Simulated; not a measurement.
The cost of calculations on GaH2O

GaH2O has 4 atoms, and is taken here with a charge of +1 and with spin multiplicity 1. A run at the RPA@PBE/cc-pVTZ level (101 basis functions) took 35 s, on 1 thread of an AMD EPYC 7R13 (Zen 3).

Neighbour distances: Ga–O 1.79 Å, Ga–H 1.56 Å. Single points, computed with an electronic-structure code. Settings: cc-pVTZ (101 functions); unrestricted. Each one ran with 1 thread of an AMD EPYC 7R13 (Zen 3).

Method   Energy (hartree)  Correlation energy (hartree)  Wall time  Notes
PBE      −2000.48894       –                             26 s
r²SCAN   −2000.81379       –                             52 s
HF       −1998.90788       –                             18 s
B3LYP    −2000.90850       –                             15 s
PBE0     −2000.51804       –                             16 s
ωB97M-V  −2000.71212       –                             60 s
B2PLYP   −2000.38342       –                             28 s       15 frozen orbitals
RPA@PBE  −1999.33927       −0.52008                      35 s       15 frozen orbitals

No ratio to PBE is drawn for the higher levels, because of searches for a lower state. ⟨S²⟩ of the unrestricted determinant reaches 1.03, against 0.00 for a pure spin state.

The RPA@PBE run was launched with:
    dft run in.yaml --threads 1 --pin off --events-out ev --progress --plain --max-ram 4096MiB --backend cpu

Times are wall-clock times, each measured once on a shared host, where other jobs can slow it. The program was a development build of December 2026, and later builds may differ in speed. Unless noted, its times include a search for a lower state from other starts. The results hold for the settings shown, and need not be converged.
